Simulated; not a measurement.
# Timings for In3Sb2As: PBE, HSE06 and more

The system is a crystal of composition In3Sb2As. A run at the HSE06 level (6 atoms, 4×4×4 k mesh) took 4.3 min, on 4 threads of an Arm Neoverse V2. Every run below took under five minutes.

Cell: 6 atoms, space group Imm2, edges of 7.849 Å, angles of 146.4°, 59.9° and 131.9°, 32.88 Å³ per atom. Single points with forces, stress and bands on a path, run with an electronic-structure code. Settings: no spin polarisation. Each run used 4 threads of an Arm Neoverse V2.

| Method | Basis | k mesh | Gap (eV) | Pressure (GPa) | Largest force (eV/Å) | Wall time | Notes |
| --- | --- | --- | --- | --- | --- | --- | --- |
| PBE | PAW, 420 eV | 8×8×8 | none | 1.6 | 0.029 | 34 s | also fields on a grid |
| r²SCAN | PAW, 500 eV | 8×8×8 | none | 0.0 | 0.003 | 45 s |  |
| HSE06 | PAW, 420 eV | 4×4×4 | 0.14 | −0.2 | 0.032 | 4.3 min |  |

No ratio to PBE is drawn for r²SCAN or HSE06, since the runs differ in settings.

Starting cell: 6 atoms, space group Imm2, edges of 7.945 Å, angles of 146.4°, 59.9° and 131.9°, 34.11 Å³ per atom. Relaxation of cell and atoms, computed with an electronic-structure code. Further output: fields on a grid. Settings: plane waves to 500 eV with PAW; a 6×6×6 k mesh; no spin polarisation. r²SCAN took 2.2 min on 4 threads of an Arm Neoverse V2. Result: relaxed volume 32.88 Å³/atom, gap 0.04 eV.

The HSE06 run was launched with `dft run input.yaml --threads 4 --pin off --max-ram 6451MiB --backend cpu --events-out ev --progress --plain --runs-dir out`.

Times are wall-clock times, each measured once on a shared host, where other jobs can slow it. The times of the program are those of a development build of December 2026. Gaps are read on the k mesh, which can miss the band edges. The results hold for the settings shown, and need not be converged.
